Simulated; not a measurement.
# B2SiHOCl: results and run times by method

B2SiHOCl has 6 atoms, and is taken here as neutral and with spin multiplicity 1. A run at the r²SCAN-D4/def2-SVP level (83 basis functions) needed 2.1 s, on 1 thread of an Arm Neoverse V2. Every run below took under ten seconds.

Neighbour distances include: B–Cl 1.87 to 2.23 Å, Si–O 1.51 Å, B–Si 1.84 Å, B–B 1.50 Å. Single points, computed with an electronic-structure code. Each run used 1 thread of an Arm Neoverse V2.

| Method | Basis | Energy (hartree) | Wall time | Notes |
| --- | --- | --- | --- | --- |
| r²SCAN-D4 | def2-SVP (83 functions) | −874.67089 | 2.1 s | no search from other starts |
| HF | STO-3G (34 functions) | −863.16168 | 0.20 s |  |

No ratio is drawn from the two times, since the runs differ in settings.

The r²SCAN-D4/def2-SVP run was launched with `dft run input.yaml --threads 1 --pin off --max-ram 2610MiB --events-out events.jsonl --progress --plain --runs-dir runs`.

Times are wall-clock times, each measured once on a host shared with other jobs, which makes it rough. The times of the program are those of a development build of December 2026. Unless noted, its times include a search for a lower state from other starts. Results belong to these settings; their convergence is not shown here.
